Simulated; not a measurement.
# What PBE and RPA@PBE cost for Ag2O

Ag2O has 3 atoms, and is taken here as neutral and with spin multiplicity 3, which need not be its ground state. A run at the RPA@PBE/def2-TZVP level (111 basis functions) finished in 2.6 s, on 4 threads of an Arm Neoverse V1, building on an earlier run. Every run below took under a minute.

Neighbour distances: Ag–Ag 2.72 Å, Ag–O 2.21 Å. Single points, computed with an electronic-structure code. Settings: unrestricted; no search from other starts. Hardware for each run: 4 threads of an Arm Neoverse V1.

| Method | Basis | Energy (hartree) | Correlation energy (hartree) | Wall time | Notes |
| --- | --- | --- | --- | --- | --- |
| PBE-D4 | def2-TZVP (111 functions) | −369.10866 | – | 1.6 s | core potential; started from an earlier run |
| revPBE-D4 | def2-TZVP (111 functions) | −369.25857 | – | 1.4 s | core potential; started from an earlier run |
| r²SCAN-D4 | def2-TZVP (111 functions) | −369.21853 | – | 3.6 s | core potential; started from an earlier run |
| HF | STO-3G (59 functions) | −10366.99404 | – | 2.1 s |  |
| BHLYP-D4 | def2-TZVP (111 functions) | −368.92439 | – | 4.0 s | core potential; started from an earlier run |
| r²SCANh-D4 | def2-TZVP (111 functions) | −369.17853 | – | 4.4 s | core potential; started from an earlier run |
| ωB97X-V | def2-TZVP (111 functions) | −369.05335 | – | 15 s | core potential; started from an earlier run |
| B2PLYP | def2-TZVP (111 functions) | −368.80865 | – | 3.4 s | 1 frozen orbital; core potential; started from an earlier run |
| RPA@PBE | def2-TZVP (111 functions) | −368.56584 | −1.59192 | 2.6 s | 1 frozen orbital; core potential; started from an earlier run |

No ratio to PBE-D4/def2-TZVP is drawn for the higher levels, because of a start from an earlier run. ⟨S²⟩ of the unrestricted determinant reaches 3.26, against 2.00 for a pure spin state.

The RPA@PBE/def2-TZVP run was launched with `dft run in.yaml --threads 4 --pin off --events-out ev --progress --plain --max-ram 3916MiB`.

Each time is the wall time of a single run on a shared host, where other jobs can slow it. The times of the program are those of a development build of December 2026. Results belong to these settings; their convergence is not shown here.
